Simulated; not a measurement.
# CH3NaSeSi at 2 levels of theory: results, times and hardware

CH3NaSeSi has 7 atoms, and is taken here as neutral and with spin multiplicity 1. A run at the CCSD(T)/def2-SVP level (94 basis functions) took 29 s, on 1 thread of an AMD EPYC (Zen 3). Every run below took under a minute.

Neighbour distances include: Si–Se 2.22 Å, Na–Se 2.64 Å, Na–Si 3.38 Å, Si–C 1.98 Å. Single points, computed with an electronic-structure code. Hardware for each run: 1 thread of an AMD EPYC (Zen 3).

| Method | Basis | Energy (hartree) | Correlation energy (hartree) | Wall time | Notes |
| --- | --- | --- | --- | --- | --- |
| MP2 | def2-TZVPP (195 functions) | −2891.03856 | −0.72711 | 27 s | 16 frozen orbitals |
| CCSD(T) | def2-SVP (94 functions) | −2890.32825 | −0.51749 | 29 s | 16 frozen orbitals |

No cost ratio is given, since the runs differ in settings.

The CCSD(T)/def2-SVP run was launched with `dft run input.yaml --threads 1 --pin off --max-ram 2610MiB --events-out events.jsonl --progress --plain --runs-dir runs`.

Each time is the wall time of a single run on a shared host, where other jobs can slow it. The times of the program are those of a development build of December 2026. Unless noted, its times include a search for a lower state from other starts. The results hold for the settings shown, and need not be converged.
